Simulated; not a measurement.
# Rh2CdSn at 2 levels of theory: results, times and hardware

The system is a crystal of composition Rh2CdSn. A relaxation of cell and atoms at the r²SCAN level (4 atoms, 12×12×12 k mesh) needed 2.2 min, on 1 thread of an Arm Neoverse V1. Every run below took under five minutes.

Starting cell: 4 atoms, space group Fm-3m, edges of 4.567 Å, angles of 60°, 16.84 Å³ per atom. Relaxations of cell and atoms, computed with an electronic-structure code. Settings: a 12×12×12 k mesh; no spin polarisation.
- PBE (plane waves to 420 eV with PAW): 32 s on 1 thread of an Intel Xeon Platinum 8375C (Ice Lake); relaxed volume 16.80 Å³/atom, no gap
- r²SCAN (plane waves to 500 eV with PAW): 2.2 min on 1 thread of an Arm Neoverse V1; relaxed volume 16.31 Å³/atom, no gap

No ratio is drawn from the two times, since the runs differ in hardware and settings.

The r²SCAN run was launched with `dft run input.yaml --threads 1 --pin off --max-ram 2560MiB --backend cpu --events-out ev --progress --plain --runs-dir out`.

Times are wall-clock times, each measured once on a host shared with other jobs, which makes it rough. The times of the program are those of a development build of December 2026. The results hold for the settings shown, and need not be converged.
